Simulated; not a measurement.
Timings for C2H4FN: PBEsol and ωB97M-V

C2H4FN has 8 atoms, and is taken here with a charge of −1 and with spin multiplicity 2. A run at the ωB97M-V/pcseg-2 level (176 basis functions) took 36 s, on 2 threads of an Arm Neoverse V2.

Neighbour distances include: C–F 1.35 Å, C–N 1.38 Å, C–C 1.33 Å, N–H 1.01 Å. Single points, computed with an electronic-structure code. Settings: unrestricted. Hardware for each run: 2 threads of an Arm Neoverse V2.

Method   Basis                      Energy (hartree)  Wall time  Notes
PBEsol   def2-SVPD (115 functions)  −231.86822        6.0 s
ωB97M-V  pcseg-2 (176 functions)    −233.11721        36 s       also forces

No cost ratio is given, since the runs differ in settings.

The ωB97M-V/pcseg-2 run was launched with:
    dft run in.yaml --threads 2 --pin off --events-out ev --progress --plain --max-ram 4352MiB

Times are wall-clock times, each measured once on a shared host, where other jobs can slow it. The times of the program are those of a development build of December 2026. Unless noted, its times include a search for a lower state from other starts. Results belong to these settings; their convergence is not shown here.
